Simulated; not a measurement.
How long does B3LYP take for SiH3Cl2?

SiH3Cl2 has 6 atoms, and is taken here as neutral and with spin multiplicity 2. A geometry optimisation at the B3LYP-D4/def2-SVP level (69 basis functions) took 59 s, on 2 threads of an Intel Xeon Platinum 8488C (Sapphire Rapids). Every run below took under five minutes.

Neighbour distances at the start: Cl–Cl 2.07 Å, Si–H 1.48 Å. No bond of normal length joins SiH3 and Cl2, which come within 3.32 Å. Geometry optimisation, computed with an electronic-structure code. Settings: def2-SVP (69 functions); unrestricted. B3LYP-D4 took 59 s on 2 threads of an Intel Xeon Platinum 8488C (Sapphire Rapids). Result: energy −1211.34192 hartree, dipole 2.03 D.

Neighbour distances at the start: Cl–Cl 2.07 Å, Si–H 1.50 Å. No bond of normal length joins SiH3 and Cl2, which come within 3.32 Å. Geometry optimisation, run with an electronic-structure code. Settings: 6-31G* (63 functions); unrestricted. PBE took 86 s on 1 thread of an Arm Neoverse V2. Result: energy −1211.08089 hartree, dipole 3.63 D.

The B3LYP-D4/def2-SVP run was launched with:
    dft run input.yaml --threads 2 --pin off --max-ram 3072MiB --backend cpu --events-out ev --progress --plain --runs-dir out

Times are wall-clock times, each measured once on a shared host, where other jobs can slow it. The program was a development build of December 2026, and later builds may differ in speed. Unless noted, its times include a search for a lower state from other starts. Results belong to these settings; their convergence is not shown here.
